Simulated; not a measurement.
# What LDA and CCSD(T) cost for C2H5ClInN

C2H5ClInN (SMILES C[C](=N)[InH][Cl]) has 10 atoms, and is taken here as neutral and with spin multiplicity 1. A run at the CCSD(T)/def2-TZVPP level (255 basis functions) finished in 2.2 min, on 4 threads of an Intel Xeon Platinum 8488C (Sapphire Rapids). Every run below took under five minutes.

Neighbour distances include: In–Cl 2.36 Å, In–C 2.19 Å, C–N 1.26 Å, C–C 1.49 Å. Single points, computed with an electronic-structure code. Settings: core potential. Hardware for each run: 4 threads of an Intel Xeon Platinum 8488C (Sapphire Rapids).

| Method | Basis | Energy (hartree) | Correlation energy (hartree) | HOMO–LUMO gap (eV) | Dipole (D) | Wall time | Notes |
| --- | --- | --- | --- | --- | --- | --- | --- |
| LDA | def2-TZVPP (255 functions) | −781.40262 | – | 2.71 | – | 1.1 s |  |
| revPBE-D4 | def2-TZVPP (255 functions) | −784.34638 | – | 2.90 | – | 1.6 s |  |
| B97M-V | def2-TZVPP (255 functions) | −784.27372 | – | 3.16 | – | 5.5 s |  |
| r²SCAN-D4 | def2-TZVPP (255 functions) | −784.35914 | – | 3.22 | 3.81 | 3.2 s | also forces |
| CAM-B3LYP-D4 | def2-TZVPP (255 functions) | −784.32227 | – | 6.92 | – | 3.0 s |  |
| HSE06-D4 | def2-TZVPP (255 functions) | −784.07141 | – | 4.01 | – | 2.8 s |  |
| PBE0-D4 | def2-TZVPP (255 functions) | −784.08826 | – | 4.76 | – | 2.5 s |  |
| PBE-QIDH | def2-TZVPP (255 functions) | −783.77098 | – | – | – | 4.7 s | 12 frozen orbitals |
| MP2 | def2-QZVPP (473 functions) | −783.16457 | −1.25484 | – | – | 17 s | 12 frozen orbitals |
| RPA@PBE | def2-TZVPP (255 functions) | −783.41174 | −1.59112 | – | – | 5.0 s | 12 frozen orbitals |
| CCSD(T) | def2-TZVPP (255 functions) | −782.97824 | −1.08866 | – | – | 2.2 min | 12 frozen orbitals |

With matching settings and hardware, PBE-QIDH/def2-TZVPP took about 4.3 times as long as LDA/def2-TZVPP, RPA@PBE/def2-TZVPP about 4.5 times and CCSD(T)/def2-TZVPP about 120 times. No ratio to LDA/def2-TZVPP is drawn for r²SCAN-D4/def2-TZVPP or MP2/def2-QZVPP, since the runs differ in settings.

The CCSD(T)/def2-TZVPP run was launched with `dft run in.yaml --threads 4 --pin off --events-out ev --progress --plain --max-ram 10444MiB`.

Each time is the wall time of a single run on a shared host, where other jobs can slow it. The times of the program are those of a development build of December 2026. Unless noted, its times include a search for a lower state from other starts. The results hold for the settings shown, and need not be converged.
